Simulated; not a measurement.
# Timings for C3H3FN2S: r²SCAN, CCSD(T) and more

C3H3FN2S (SMILES Fc1n[nH]cc1S) has 10 atoms, and is taken here as neutral and with spin multiplicity 1. A run at the CCSD(T)/def2-SVP level (117 basis functions) finished in 23 s, on 2 threads of an Arm Neoverse V2. Every run below took under a minute.

Neighbour distances include: C–S 1.77 Å, C–F 1.32 Å, N–N 1.35 Å, C–N 1.31 to 1.35 Å. Single points, run with an electronic-structure code. Each run used 2 threads of an Arm Neoverse V2.

| Method | Basis | Energy (hartree) | Correlation energy (hartree) | HOMO–LUMO gap (eV) | Dipole (D) | Wall time | Notes |
| --- | --- | --- | --- | --- | --- | --- | --- |
| PBE0 | def2-SVPD (174 functions) | −722.80462 | – | 6.87 | 3.65 | 7.2 s | also forces |
| MP2 | def2-TZVPP (270 functions) | −722.60532 | −1.29067 | – | – | 9.9 s | 11 frozen orbitals |
| CCSD(T) | def2-SVP (117 functions) | −721.89296 | −1.09699 | – | – | 23 s | 11 frozen orbitals |

No ratio to PBE0/def2-SVPD is drawn for MP2/def2-TZVPP or CCSD(T)/def2-SVP, since the runs differ in settings.

Another geometry was used too. Neighbour distances include: C–S 1.76 Å, C–F 1.32 Å, N–N 1.33 Å, C–N 1.31 to 1.35 Å. Single point, run with an electronic-structure code. Settings: def2-SVP (117 functions); no search from other starts. r²SCAN-D4 took 2.4 s on 2 threads of an Arm Neoverse V2. Result: energy −723.06834 hartree, HOMO–LUMO gap 4.86 eV.

The CCSD(T)/def2-SVP run was launched with `dft run input.yaml --threads 2 --pin off --max-ram 5220MiB --events-out events.jsonl --progress --plain --runs-dir runs`.

Times are wall-clock times, each measured once on a host shared with other jobs, which makes it rough. The times of the program are those of a development build of December 2026. Unless noted, its times include a search for a lower state from other starts. The results hold for the settings shown, and need not be converged.
